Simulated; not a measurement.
How long does CCSD(T) take for SiNH4Cl?

SiNH4Cl has 7 atoms, and is taken here as neutral and with spin multiplicity 1. A run at the CCSD(T)/def2-TZVPP level (171 basis functions) took 20 s, on 2 threads of an Arm Neoverse V2.

Neighbour distances: Si–Cl 2.04 Å, Si–N 1.61 Å, Si–H 1.48 to 1.75 Å, N–H 1.01 Å. The geometry comes from a search for a transition state. Single points, run with an electronic-structure code. Each one ran with 2 threads of an Arm Neoverse V2.

Method     Basis                       Energy (hartree)  Correlation energy (hartree)  HOMO–LUMO gap (eV)  Wall time  Notes
LDA        def2-TZVPP (171 functions)  −803.74056        –                             –                   0.85 s
PBE-D4     def2-TZVPP (171 functions)  −806.45543        –                             –                   1.4 s
B97M-V     def2-TZVPP (171 functions)  −806.65090        –                             –                   6.0 s
r²SCAN-D4  def2-TZVPP (171 functions)  −806.76974        –                             –                   2.9 s
HF         STO-3G (27 functions)       −796.03433        –                             –                   0.10 s
B3LYP-D4   def2-TZVPP (171 functions)  −806.90095        –                             –                   1.9 s
PBE0-D4    def2-TZVPP (171 functions)  −806.51799        –                             6.05                1.9 s
ωB97M-V    def2-TZVPP (171 functions)  −806.77979        –                             –                   6.0 s
PBE-QIDH   def2-TZVPP (171 functions)  −806.33658        –                             –                   3.2 s      11 frozen orbitals
MP2        def2-QZVPP (317 functions)  −805.82144        −0.60285                      –                   9.0 s      11 frozen orbitals
RPA@PBE    def2-TZVPP (171 functions)  −806.07729        −0.92868                      –                   3.0 s      11 frozen orbitals
CCSD(T)    def2-TZVPP (171 functions)  −805.80753        −0.61462                      –                   20 s       11 frozen orbitals

On like hardware and at like settings, PBE-QIDH/def2-TZVPP took about 2.3 times as long as PBE-D4/def2-TZVPP, RPA@PBE/def2-TZVPP about 2.1 times and CCSD(T)/def2-TZVPP about 14 times. No ratio to PBE-D4/def2-TZVPP is drawn for MP2/def2-QZVPP, since the runs differ in settings.

The CCSD(T)/def2-TZVPP run was launched with:
    dft run in.yaml --threads 2 --pin off --events-out ev --progress --plain --max-ram 4352MiB

Times are wall-clock times, each measured once on a host shared with other jobs, which makes it rough. The times of the program are those of a development build of December 2026. Unless noted, its times include a search for a lower state from other starts. Results belong to these settings; their convergence is not shown here.
